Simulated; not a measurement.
# The cost of calculations on NiSi3

NiSi3 has 4 atoms, and is taken here with a charge of −1 and with spin multiplicity 2. A run at the PBE0-D4/def2-TZVPD level (177 basis functions) finished in 14 s, on 4 threads of an Intel Xeon Platinum 8488C (Sapphire Rapids), building on an earlier run.

Neighbour distances: Ni–Si 2.14 to 2.38 Å, Si–Si 2.22 Å. Single points, run with an electronic-structure code. Settings: def2-TZVPD (177 functions); unrestricted; no search from other starts; started from an earlier run. Each one ran with 4 threads of an Intel Xeon Platinum 8488C (Sapphire Rapids).

| Method | Energy (hartree) | Wall time |
| --- | --- | --- |
| PBE-D4 | −2376.22152 | 2.9 s |
| r²SCAN-D4 | −2376.77031 | 6.5 s |
| PBE0-D4 | −2376.23025 | 14 s |

No ratio to PBE-D4 is drawn for r²SCAN-D4 or PBE0-D4, because of a start from an earlier run. The highest filled level lies above zero in at least one run, where the extra charge is then held only by the finite basis.

The PBE0-D4 run was launched with `dft run in.yaml --threads 4 --pin off --events-out ev --progress --plain --max-ram 3916MiB`.

Times are wall-clock times, each measured once on a shared host, where other jobs can slow it. The times of the program are those of a development build of December 2026. Results belong to these settings; their convergence is not shown here.
